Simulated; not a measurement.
# What PBE and PBE0 cost for B3N3H6Cl6

B3N3H6Cl6 has 18 atoms, and is taken here as neutral and with spin multiplicity 3, which need not be its ground state. A run at the PBE0-D4/def2-SVP level (222 basis functions) finished in 55 s, on 4 threads of an Arm Neoverse V1. Every run below took under five minutes.

Neighbour distances: B–Cl 1.81 to 1.85 Å, B–N 1.58 Å, N–H 1.02 Å. Single points, computed with an electronic-structure code. Settings: def2-SVP (222 functions); unrestricted; no search from other starts. Each one ran with 4 threads of an Arm Neoverse V1.

| Method | Energy (hartree) | Wall time | Notes |
| --- | --- | --- | --- |
| PBE-D4 | −3001.39569 | 33 s | started from an earlier run |
| r²SCAN-D4 | −3002.50941 | 93 s | started from an earlier run |
| PBE0-D4 | −3001.62479 | 55 s |  |

No ratio to PBE-D4 is drawn for r²SCAN-D4 or PBE0-D4, because of different settings or a start from an earlier run.

The PBE0-D4 run was launched with `dft run in.yaml --threads 4 --pin off --events-out ev --progress --plain --max-ram 6963MiB`.

Each time is the wall time of a single run on a host shared with other jobs, which makes it rough. The program was a development build of December 2026, and later builds may differ in speed. The results hold for the settings shown, and need not be converged.
